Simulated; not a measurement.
What r²SCAN and CCSD(T) cost for C3H7BS

C3H7BS (SMILES BSC1CC1) has 12 atoms, and is taken here as neutral and with spin multiplicity 1. A run at the CCSD(T)/def2-SVP level (109 basis functions) took 14 s, on 2 threads of an Intel Xeon at 2.7 GHz. Every run below took under a minute.

Neighbour distances include: C–S 1.82 Å, B–S 1.76 Å, C–C 1.51 Å, C–H 1.10 Å. Single points, run with an electronic-structure code. Hardware for each run: 2 threads of an Intel Xeon at 2.7 GHz.

Method   Basis                       Energy (hartree)  Correlation energy (hartree)  Wall time  Notes
MP2      def2-TZVPP (264 functions)  −540.71424        −0.78734                      12 s       9 frozen orbitals
CCSD(T)  def2-SVP (109 functions)    −540.35579        −0.71960                      14 s       9 frozen orbitals

No cost ratio is given, since the runs differ in settings.

Another geometry was used too. Neighbour distances include: C–S 1.81 Å, B–S 1.74 Å, C–C 1.49 to 1.50 Å, C–H 1.08 Å. Single point, run with an electronic-structure code. Settings: def2-SVP (109 functions); no search from other starts. r²SCAN-D4 took 2.0 s on 2 threads of an Intel Xeon at 2.7 GHz. Result: energy −541.19851 hartree.

The CCSD(T)/def2-SVP run was launched with:
    dft run input.yaml --threads 2 --pin off --max-ram 4350MiB --events-out events.jsonl --progress --plain --runs-dir runs

Each time is the wall time of a single run on a host shared with other jobs, which makes it rough. The times of the program are those of a development build of December 2026. Unless noted, its times include a search for a lower state from other starts. The results hold for the settings shown, and need not be converged.
